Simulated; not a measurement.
# What PBE and r²SCAN cost for W3Se6

W3Se6 has 9 atoms, and is taken here with a charge of +1 and with spin multiplicity 4, which need not be its ground state. A run at the r²SCAN-D4/def2-SVP level (288 basis functions) took 36 s, on 4 threads of an Intel Xeon Platinum 8488C (Sapphire Rapids), building on an earlier run.

Neighbour distances: W–W 2.51 to 2.87 Å, W–Se 2.25 to 2.47 Å, Se–Se 2.93 Å. Single points, run with an electronic-structure code. Settings: def2-SVP (288 functions); unrestricted; no search from other starts; core potential; started from an earlier run. Each one ran with 4 threads of an Intel Xeon Platinum 8488C (Sapphire Rapids).

| Method | Energy (hartree) | Wall time |
| --- | --- | --- |
| PBE-D4 | −14606.99164 | 8.5 s |
| B97M-V | −14606.30206 | 66 s |
| r²SCAN-D4 | −14609.04749 | 36 s |

No ratio to PBE-D4 is drawn for B97M-V or r²SCAN-D4, because of a start from an earlier run.

The r²SCAN-D4 run was launched with `dft run in.yaml --threads 4 --pin off --events-out ev --progress --plain --max-ram 6963MiB`.

Each time is the wall time of a single run on a shared host, where other jobs can slow it. The program was a development build of December 2026, and later builds may differ in speed. The results hold for the settings shown, and need not be converged.
